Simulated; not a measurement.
# What PBE and HSE06 cost for KBiSe2

The system is a crystal of composition KBiSe2. A run at the HSE06 level (4 atoms, 4×4×4 k mesh) took 97 s, on 2 threads of an Intel Xeon Platinum 8488C (Sapphire Rapids).

Cell: 4 atoms, space group P4/mmm, edges of 4.388, 4.388 and 6.014 Å, angles of 90°, 28.95 Å³ per atom. Single points with forces and stress, computed with an electronic-structure code. Settings: no spin polarisation. Each run used 2 threads of an Intel Xeon Platinum 8488C (Sapphire Rapids).

| Method | Basis | k mesh | Gap (eV) | Pressure (GPa) | Wall time | Notes |
| --- | --- | --- | --- | --- | --- | --- |
| PBE | PAW, 420 eV | 6×6×4 | none | 1.1 | 4.6 s | also bands on a path |
| r²SCAN | PAW, 500 eV | 6×6×4 | none | 0.0 | 6.6 s | also bands on a path |
| HSE06 | PAW, 420 eV | 4×4×4 | none | −0.3 | 97 s | also bands on a path and fields on a grid |
| PBE0 | PAW, 420 eV | 4×4×4 | 0.48 | −0.5 | 1.7 min |  |

No ratio to PBE is drawn for r²SCAN, HSE06 or PBE0, since the runs differ in settings.

The starting cell is the same as above. Relaxation of cell and atoms, run with an electronic-structure code. Settings: plane waves to 420 eV with PAW; a 4×4×4 k mesh; no spin polarisation. HSE06 took 2.8 min on 2 threads of an Intel Xeon Platinum 8488C (Sapphire Rapids). Result: relaxed volume 28.77 Å³/atom, no gap.

Starting cell: 4 atoms, space group P4/mmm, edges of 4.424, 4.424 and 6.064 Å, angles of 90°, 29.67 Å³ per atom. Relaxations of cell and atoms, computed with an electronic-structure code. Further output: fields on a grid. Settings: a 6×6×4 k mesh; no spin polarisation. Each one ran with 2 threads of an Intel Xeon Platinum 8488C (Sapphire Rapids).

| Method | Basis | Relaxed volume (Å³/atom) | Gap (eV) | Wall time |
| --- | --- | --- | --- | --- |
| PBEsol | PAW, 420 eV | 28.10 | none | 14 s |
| r²SCAN | PAW, 500 eV | 28.95 | none | 23 s |

No ratio is drawn from the two times, since the runs differ in settings.

The HSE06 (single point) run was launched with `dft run input.yaml --threads 2 --pin off --max-ram 2211MiB --backend cpu --events-out ev --progress --plain --runs-dir out`.

Times are wall-clock times, each measured once on a shared host, where other jobs can slow it. The times of the program are those of a development build of December 2026. Gaps are read on the k mesh, which can miss the band edges. Results belong to these settings; their convergence is not shown here.
